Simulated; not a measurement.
What PBE and CCSD(T) cost for SiPO

SiPO has 3 atoms, and is taken here as neutral and with spin multiplicity 4, which need not be its ground state. A run at the CCSD(T)/def2-QZVPP level (197 basis functions) needed 1.7 min, on 4 threads of an Arm Neoverse V2. Every run below took under five minutes.

Neighbour distances: Si–P 2.06 Å, Si–O 1.51 Å. Single points, computed with an electronic-structure code.

Method           Basis                       Energy (hartree)  Correlation energy (hartree)  Dipole (D)  Wall time  Hardware                    Notes
PBE              cc-pVDZ (50 functions)      −705.53850        –                             –           3.3 s      1 thread, Arm Neoverse V1   unrestricted
r²SCAN           cc-pVDZ (50 functions)      −705.82434        –                             3.10        9.0 s      1 thread, Arm Neoverse V1   unrestricted; also forces
HF               cc-pVDZ (50 functions)      −704.38665        –                             –           4.0 s      1 thread, Arm Neoverse V1   unrestricted
B3LYP            cc-pVDZ (50 functions)      −705.94180        –                             –           2.0 s      1 thread, Arm Neoverse V1   unrestricted
PBE0             cc-pVDZ (50 functions)      −705.57869        –                             3.34        2.8 s      1 thread, Arm Neoverse V1   unrestricted; also forces
r²SCANh          cc-pVDZ (50 functions)      −705.81294        –                             –           9.5 s      1 thread, Arm Neoverse V1   unrestricted
B2PLYP           cc-pVDZ (50 functions)      −705.59632        –                             –           7.5 s      1 thread, Arm Neoverse V1   11 frozen orbitals; unrestricted
MP2              cc-pVDZ (50 functions)      −706.06233        −0.35431                      –           12 s       1 thread, Arm Neoverse V1   11 frozen orbitals; unrestricted; scalar-relativistic; also forces
RPA@PBE          cc-pVDZ (50 functions)      −704.93032        −0.58611                      –           6.5 s      1 thread, Arm Neoverse V1   11 frozen orbitals; unrestricted
SC-NEVPT2(11,8)  cc-pVDZ (50 functions)      −704.72229        –                             –           9.0 s      1 thread, Arm Neoverse V1   frozen core; restricted open-shell
CCSD(T)          def2-QZVPP (197 functions)  −704.99385        −0.51953                      –           1.7 min    4 threads, Arm Neoverse V2  11 frozen orbitals; unrestricted
CCSDT            6-31G (35 functions)        −704.48717        −0.24851                      –           17 s       1 thread, Arm Neoverse V1   11 frozen orbitals; restricted open-shell
CCSDT(Q)         cc-pVDZ (50 functions)      −704.78365        −0.39699                      –           82 s       1 thread, Arm Neoverse V1   11 frozen orbitals; unrestricted

No ratio to PBE/cc-pVDZ is drawn for the higher levels, because of different hardware or settings or searches for a lower state. The T1 diagnostic reaches 0.049, so coupled cluster is less dependable here than usual.

The CCSD(T)/def2-QZVPP run was launched with:
    dft run in.yaml --threads 4 --pin off --events-out ev --progress --plain --max-ram 9574MiB

Each time is the wall time of a single run on a shared host, where other jobs can slow it. The times of the program are those of a development build of December 2026. Unless noted, its times include a search for a lower state from other starts. The results hold for the settings shown, and need not be converged.
